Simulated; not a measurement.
# HgH2O2: results and run times by method

HgH2O2 has 5 atoms, and is taken here as neutral and with spin multiplicity 3, which need not be its ground state. A run at the PBE0-D4/def2-TZVP level (117 basis functions) finished in 2.9 s, on 4 threads of an Arm Neoverse V2. Every run below took under ten seconds.

Neighbour distances: Hg–O 1.97 Å, O–H 0.97 Å. Single points, computed with an electronic-structure code. Settings: def2-TZVP (117 functions); unrestricted; no search from other starts; core potential. Hardware for each run: 4 threads of an Arm Neoverse V2.

| Method | Energy (hartree) | Wall time | Notes |
| --- | --- | --- | --- |
| PBE-D4 | −304.91604 | 1.1 s | started from an earlier run |
| r²SCAN-D4 | −305.02014 | 2.9 s | started from an earlier run |
| PBE0-D4 | −304.84740 | 2.9 s |  |

No ratio to PBE-D4 is drawn for r²SCAN-D4 or PBE0-D4, because of different settings or a start from an earlier run.

The PBE0-D4 run was launched with `dft run in.yaml --threads 4 --pin off --events-out ev --progress --plain --max-ram 3916MiB`.

Each time is the wall time of a single run on a shared host, where other jobs can slow it. The times of the program are those of a development build of December 2026. Results belong to these settings; their convergence is not shown here.
